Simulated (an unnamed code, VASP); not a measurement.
# AgSn at 2 levels of theory: results, times and hardware

The system is a crystal of composition AgSn. A relaxation of cell and atoms at the r²SCAN level (2 atoms, 6×6×6 k mesh) took 12 s in the unnamed code, on 1 thread of a virtual AMD Turin (Zen 5).

Starting cell: 2 atoms, space group Pm-3m, edges of 3.307 Å, angles of 90°, 18.08 Å³ per atom. Relaxation of cell and atoms, run with the unnamed code. Settings: plane waves to 500 eV with PAW; a 6×6×6 k mesh; no spin polarisation. r²SCAN took 12 s on 1 thread of a virtual AMD Turin (Zen 5). Result: relaxed volume 22.29 Å³/atom, no gap.

Starting cell: 2 atoms, space group Pm-3m, edges of 3.584 Å, angles of 90°, 23.02 Å³ per atom. Relaxation of cell and atoms, run with VASP 6.6.1. Settings: plane waves to 600 eV with PAW (Ag, Sn_d); a 5×5×5 k mesh; no spin polarisation; RPBE+U (U = 4 eV on Ag). Result: relaxed volume 23.72 Å³/atom, no gap.

The r²SCAN run was launched with `dft run input.yaml --threads 1 --pin off --max-ram 2560MiB --backend cpu --events-out ev --progress --plain --runs-dir out`.

Each time is the wall time of a single run on a shared host, where other jobs can slow it. The times of the unnamed code are those of a development build of December 2026. The results hold for the settings shown, and need not be converged.
